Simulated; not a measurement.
# C6H12Ga2N2S2 at 3 levels of theory: results, times and hardware

C6H12Ga2N2S2 has 24 atoms, and is taken here as neutral and with spin multiplicity 3, which need not be its ground state. A run at the PBE0-D4/def2-SVP level (272 basis functions) needed 74 s, on 4 threads of an Arm Neoverse V2. Every run below took under five minutes.

Neighbour distances include: Ga–N 2.06 Å, Ga–C 1.96 Å, C–S 1.57 Å, C–N 1.22 Å. Single points, run with an electronic-structure code. Settings: def2-SVP (272 functions); unrestricted; no search from other starts. Each run used 4 threads of an Arm Neoverse V2.
- PBE-D4 (started from an earlier run): 21 s; energy −4989.10844 hartree
- r²SCAN-D4 (started from an earlier run): 2.1 min; energy −4990.18944 hartree
- PBE0-D4: 74 s; energy −4989.26734 hartree

No ratio to PBE-D4 is drawn for r²SCAN-D4 or PBE0-D4, because of different settings or a start from an earlier run.

The PBE0-D4 run was launched with `dft run in.yaml --threads 4 --pin off --events-out ev --progress --plain --max-ram 6963MiB`.

Each time is the wall time of a single run on a host shared with other jobs, which makes it rough. The times of the program are those of a development build of December 2026. Results belong to these settings; their convergence is not shown here.
